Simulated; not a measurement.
# What r²SCAN and PBE0 cost for CH2AlCl2F

CH2AlCl2F (SMILES [F][Al-]1([Cl])[CH2][Cl+]1) has 7 atoms, and is taken here as neutral and with spin multiplicity 3, which need not be its ground state. A run at the PBE0/def2-TZVPD level (230 basis functions) finished in 55 s, on 1 thread of an AMD EPYC (Zen 3).

Neighbour distances include: Al–Cl 2.10 to 2.65 Å, C–Cl 1.88 Å, Al–F 1.65 Å, Al–C 1.94 Å. Single point, run with an electronic-structure code. Settings: def2-TZVPD (230 functions); unrestricted. PBE0 took 55 s on 1 thread of an AMD EPYC (Zen 3). Result: energy −1301.49275 hartree.

Another geometry was used too. Neighbour distances include: Al–Cl 2.02 to 2.30 Å, C–Cl 1.85 Å, Al–F 1.65 Å, Al–C 1.99 Å. Single point, run with an electronic-structure code. Settings: def2-SVP (92 functions); unrestricted; no search from other starts. r²SCAN-D4 took 13 s on 1 thread of an AMD EPYC (Zen 3). Result: energy −1301.31490 hartree.

The PBE0/def2-TZVPD run was launched with `dft run input.yaml --threads 1 --pin off --max-ram 2610MiB --events-out events.jsonl --progress --plain --runs-dir runs`.

Times are wall-clock times, each measured once on a shared host, where other jobs can slow it. The times of the program are those of a development build of December 2026. Unless noted, its times include a search for a lower state from other starts. The results hold for the settings shown, and need not be converged.
